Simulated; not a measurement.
# C9H10O: results and run times by method

C9H10O has 20 atoms, and is taken here with a charge of +1 and with spin multiplicity 2. A run at the CCSD(T)/def2-TZVPP level (450 basis functions) finished in 7.2 min, on one NVIDIA H100 GPU and 4 threads of an AMD EPYC 7R13 (Zen 3).

Neighbour distances: C–O 1.36 to 1.42 Å, C–C 1.38 to 1.52 Å, C–H 1.08 to 1.10 Å. Single points, run with an electronic-structure code. Settings: unrestricted. Hardware for each run: one NVIDIA H100 GPU and 4 threads of an AMD EPYC 7R13 (Zen 3).

| Method | Basis | Energy (hartree) | Correlation energy (hartree) | Wall time | Notes |
| --- | --- | --- | --- | --- | --- |
| PBE-D4 | def2-TZVPP (450 functions) | −423.55225 | – | 20 s |  |
| r²SCAN-D4 | def2-TZVPP (450 functions) | −423.83627 | – | 18 s |  |
| B3LYP-D4 | def2-TZVPP (450 functions) | −424.10692 | – | 13 s |  |
| PBE0-D4 | def2-TZVPP (450 functions) | −423.58712 | – | 16 s |  |
| ωB97M-V | def2-TZVPP (450 functions) | −423.89576 | – | 27 s |  |
| B2PLYP | def2-TZVPP (450 functions) | −423.70179 | – | 16 s | 10 frozen orbitals |
| MP2 | def2-QZVPP (870 functions) | −423.13042 | −1.71146 | 24 s | 10 frozen orbitals |
| CCSD(T) | def2-TZVPP (450 functions) | −423.15834 | −1.75721 | 7.2 min | 10 frozen orbitals |

No ratio to PBE-D4/def2-TZVPP is drawn for the higher levels, because of different settings or searches for a lower state. ⟨S²⟩ of the unrestricted determinant reaches 1.06, against 0.75 for a pure spin state.

The CCSD(T)/def2-TZVPP run was launched with `dft run in.yaml --threads 4 --pin off --events-out ev --progress --plain --max-ram 66560MiB --backend cuda --devices 0, --max-vram 37GiB`.

Each time is the wall time of a single run on a shared host, where other jobs can slow it. Other jobs may have used the GPU too. The program was a development build of December 2026, and later builds may differ in speed. Unless noted, its times include a search for a lower state from other starts. Results belong to these settings; their convergence is not shown here.
